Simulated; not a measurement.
# Timings for Cd9S8Cl2: PBE, PBE0 and more

Cd9S8Cl2 has 19 atoms, and is taken here with a charge of −1 and with spin multiplicity 2. A run at the PBE0-D4/def2-TZVP level (730 basis functions) needed 12 s, on one NVIDIA H100 GPU and 2 threads of an AMD EPYC 7R13 (Zen 3). Every run below took under a minute.

Neighbour distances: Cd–Cd 3.14 to 3.53 Å, Cd–Cl 2.51 to 2.81 Å, Cd–S 2.34 to 3.02 Å. Single points, run with an electronic-structure code. Settings: def2-TZVP (730 functions); unrestricted; no search from other starts; density fitting; core potential. Hardware for each run: one NVIDIA H100 GPU and 2 threads of an AMD EPYC 7R13 (Zen 3).

| Method | Energy (hartree) | Wall time | Notes |
| --- | --- | --- | --- |
| PBE-D4 | −5615.18814 | 8.0 s | started from an earlier run |
| PBE0-D4 | −5615.41952 | 12 s |  |
| r²SCANh-D4 | −5616.96573 | 16 s | started from an earlier run |

No ratio to PBE-D4 is drawn for PBE0-D4 or r²SCANh-D4, because of different settings or a start from an earlier run.

The PBE0-D4 run was launched with `dft run in.yaml --threads 2 --pin off --events-out ev --progress --plain --max-ram 22528MiB --backend cuda --devices 0, --max-vram 18GiB`.

Each time is the wall time of a single run on a shared host, where other jobs can slow it. Other jobs may have used the GPU too. The program was a development build of December 2026, and later builds may differ in speed. Results belong to these settings; their convergence is not shown here.
